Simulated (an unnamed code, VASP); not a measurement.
# What r²SCAN cost for SrHfN2

The system is a crystal of composition SrHfN2. A relaxation of cell and atoms at the r²SCAN+rVV10 level (8 atoms, 12×12×2 k mesh) took 82 s in the unnamed code, on 2 threads of an AMD EPYC 7R13 (Zen 3).

Starting cell: 8 atoms, space group P6_3/mmc, edges of 3.306, 3.306 and 11.734 Å, angles of 90°, 90° and 120°, 13.88 Å³ per atom. Relaxation of cell and atoms, computed with the unnamed code. Settings: plane waves to 500 eV with PAW; a 12×12×2 k mesh; no spin polarisation. r²SCAN+rVV10 took 82 s on 2 threads of an AMD EPYC 7R13 (Zen 3). Result: relaxed volume 14.05 Å³/atom, gap 0.81 eV.

The cell is the same as at the start above. Single point with forces, stress and fields on a grid, run with VASP 6.6.1. Settings: plane waves to 600 eV with PAW (Hf_pv, N, Sr_sv); a 9×9×2 k mesh; no spin polarisation; PBEsol. Result: gap 0.46 eV, pressure −0.5 GPa, largest force 0.139 eV/Å.

The r²SCAN+rVV10 run was launched with `dft run input.yaml --threads 2 --pin off --max-ram 20275MiB --backend cpu --events-out ev --progress --plain --runs-dir out`.

Times are wall-clock times, each measured once on a shared host, where other jobs can slow it. The times of the unnamed code are those of a development build of December 2026. Gaps are read on the k mesh, which can miss the band edges. The results hold for the settings shown, and need not be converged.
